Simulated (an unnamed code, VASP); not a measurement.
# How long does r²SCAN take for PtSe2?

The system is a crystal of composition PtSe2. A relaxation of cell and atoms at the r²SCAN+rVV10 level (6 atoms, 6×6×6 k mesh) needed 5.0 min in the unnamed code, on 2 threads of an AMD EPYC 7R13 (Zen 3).

Starting cell: 6 atoms, space group Ibam, edges of 5.751 Å, angles of 124.9°, 82.9° and 123.5°, 20.80 Å³ per atom. Relaxation of cell and atoms, computed with the unnamed code. Settings: plane waves to 500 eV with PAW; a 6×6×6 k mesh; no spin polarisation. r²SCAN+rVV10 took 5.0 min on 2 threads of an AMD EPYC 7R13 (Zen 3). Result: relaxed volume 23.95 Å³/atom, no gap.

The cell is the same as at the start above. Single point with forces and stress, computed with VASP 6.6.1. Settings: plane waves to 520 eV with PAW (Pt, Se); a 6×6×6 k mesh; no spin polarisation; PBEsol. Result: no gap, pressure 0.1 GPa, largest force 0.023 eV/Å.

The r²SCAN+rVV10 run was launched with `dft run input.yaml --threads 2 --pin off --max-ram 20275MiB --backend cpu --events-out ev --progress --plain --runs-dir out`.

Times are wall-clock times, each measured once on a shared host, where other jobs can slow it. The times of the unnamed code are those of a development build of December 2026. The results hold for the settings shown, and need not be converged.
